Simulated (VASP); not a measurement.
# What PBE and r²SCAN cost for BC

The system is a crystal of composition BC. A run at the r²SCAN level (2 atoms, 8×8×8 shifted k mesh) took 6.9 s in VASP, with 1 MPI rank on an Intel Xeon Platinum 8488C (Sapphire Rapids). Every run below took under a minute.

Cell: 2 atoms, space group Pm-3m, edges of 2.342 Å, angles of 90°, 6.42 Å³ per atom. Single point, run with VASP 6.6.1. Settings: plane waves to 600 eV with PAW (B, C); a 24×24×24 k mesh; no spin polarisation. PBE took 21 s with 1 MPI rank on an Intel Xeon 6975P-C (Granite Rapids). Result: no gap, pressure −0.1 GPa.

A busy host probably lengthened the run of PBE.

Another cell: 2 atoms, space group Pm-3m, edges of 2.353 Å, angles of 90°, 6.52 Å³ per atom. Single point, computed with VASP 6.6.1. Settings: plane waves to 520 eV with PAW (B, C); an 8×8×8 shifted k mesh; no spin polarisation. r²SCAN took 6.9 s with 1 MPI rank on an Intel Xeon Platinum 8488C (Sapphire Rapids). Result: no gap, pressure −2.5 GPa.

The time of r²SCAN includes a first step with PBE, which took 1.8 s.

Each step of the r²SCAN run was launched with `mpirun -np 1 vasp_std > vasp.out`.

Times are wall-clock times, each measured once on a shared host, where other jobs can slow it. Results belong to these settings; their convergence is not shown here.
